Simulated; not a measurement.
# The cost of calculations on C4H10BrGa

C4H10BrGa has 16 atoms, and is taken here as neutral and with spin multiplicity 1. A run at the CCSD(T)/def2-SVP level (170 basis functions) needed 16 s, on one NVIDIA H100 GPU and 2 threads of an AMD EPYC 7R13 (Zen 3), building on an earlier run. Every run below took under a minute.

Neighbour distances: Ga–Br 2.33 Å, Ga–C 1.97 Å, C–C 1.53 Å, C–H 1.10 to 1.11 Å. Single points, run with an electronic-structure code. Settings: no search from other starts.

| Method | Basis | Energy (hartree) | Correlation energy (hartree) | HOMO–LUMO gap (eV) | Wall time | Hardware | Notes |
| --- | --- | --- | --- | --- | --- | --- | --- |
| PBE-D4 | def2-TZVP (280 functions) | −4656.68116 | – | 4.40 | 14 s | 1 × NVIDIA H100 + 2 threads, AMD EPYC 7R13 (Zen 3) | started from an earlier run |
| B97M-V | def2-TZVP (280 functions) | −4656.74712 | – | 4.81 | 17 s | 1 × NVIDIA H100 + 2 threads, AMD EPYC 7R13 (Zen 3) | started from an earlier run |
| r²SCAN-D4 | def2-TZVP (280 functions) | −4657.45535 | – | 4.89 | 13 s | 1 × NVIDIA H100 + 2 threads, AMD EPYC 7R13 (Zen 3) | started from an earlier run |
| HF | 6-31G (110 functions) | −4652.27509 | – | 11.80 | 2.6 s | 2 threads, AMD EPYC 7R13 (Zen 3) |  |
| B3LYP-D4 | def2-TZVP (280 functions) | −4657.68832 | – | 5.89 | 14 s | 1 × NVIDIA H100 + 2 threads, AMD EPYC 7R13 (Zen 3) | started from an earlier run |
| PBE0-D4 | def2-SVP (170 functions) | −4656.11487 | – | 6.39 | 6.0 s | 2 threads, AMD EPYC 7R13 (Zen 3) | started from an earlier run |
| ωB97X-V | def2-TZVP (280 functions) | −4657.12389 | – | 10.56 | 15 s | 1 × NVIDIA H100 + 2 threads, AMD EPYC 7R13 (Zen 3) | started from an earlier run |
| MP2 | def2-TZVP (280 functions) | −4654.26562 | −1.18447 | – | 16 s | 1 × NVIDIA H100 + 2 threads, AMD EPYC 7R13 (Zen 3) | 22 frozen orbitals; started from an earlier run |
| RPA@PBE | def2-TZVP (280 functions) | −4654.90087 | −1.90025 | – | 17 s | 1 × NVIDIA H100 + 2 threads, AMD EPYC 7R13 (Zen 3) | 22 frozen orbitals; started from an earlier run |
| CCSD(T) | def2-SVP (170 functions) | −4653.45613 | −1.10547 | – | 16 s | 1 × NVIDIA H100 + 2 threads, AMD EPYC 7R13 (Zen 3) | 22 frozen orbitals; started from an earlier run |

No ratio to PBE-D4/def2-TZVP is drawn for the higher levels, because of different hardware or settings or a start from an earlier run. A busy host probably lengthened several of these runs.

The CCSD(T)/def2-SVP run was launched with `dft run in.yaml --threads 2 --pin off --events-out ev --progress --plain --max-ram 32768MiB --backend cuda --devices 0, --max-vram 18GiB`.

Each time is the wall time of a single run on a host shared with other jobs, which makes it rough. Other jobs may have used the GPU too. The times of the program are those of a development build of December 2026. The results hold for the settings shown, and need not be converged.
